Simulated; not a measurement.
The cost of calculations on BH3SO2

BH3SO2 (SMILES OB(O)S) has 7 atoms, and is taken here as neutral and with spin multiplicity 3, which need not be its ground state. A run at the CCSD(T)/cc-pVDZ level (75 basis functions) took 42 s, on 1 thread of an Arm Neoverse V1. Every run below took under a minute.

Neighbour distances: B–S 1.83 Å, B–O 1.36 Å, S–H 1.34 Å, O–H 0.96 Å. Single points, computed with an electronic-structure code. Settings: cc-pVDZ (75 functions); unrestricted. Each one ran with 1 thread of an Arm Neoverse V1.

Method    Energy (hartree)  Correlation energy (hartree)  Wall time  Notes
PBE       −574.85500        –                             13 s
revPBE    −575.09641        –                             13 s
r²SCAN    −575.11121        –                             21 s
HF        −573.63361        –                             3.3 s
B3LYP     −575.24253        –                             14 s
HSE06     −574.87699        –                             17 s
PBE0      −574.89216        –                             16 s
PBE-QIDH  −574.72175        –                             16 s       8 frozen orbitals
MP2       −574.20563        −0.57201                      3.6 s      8 frozen orbitals
RPA@PBE   −574.49601        −0.91529                      23 s       8 frozen orbitals
CCSD(T)   −574.25364        −0.62002                      42 s       8 frozen orbitals

No ratio to PBE is drawn for the higher levels, because of different settings or searches for a lower state. MP2 gives 92 % of the correlation energy of CCSD(T).

The CCSD(T) run was launched with:
    dft run input.yaml --threads 1 --pin off --max-ram 2610MiB --events-out events.jsonl --progress --plain --runs-dir runs

Times are wall-clock times, each measured once on a host shared with other jobs, which makes it rough. The times of the program are those of a development build of December 2026. Unless noted, its times include a search for a lower state from other starts. The results hold for the settings shown, and need not be converged.
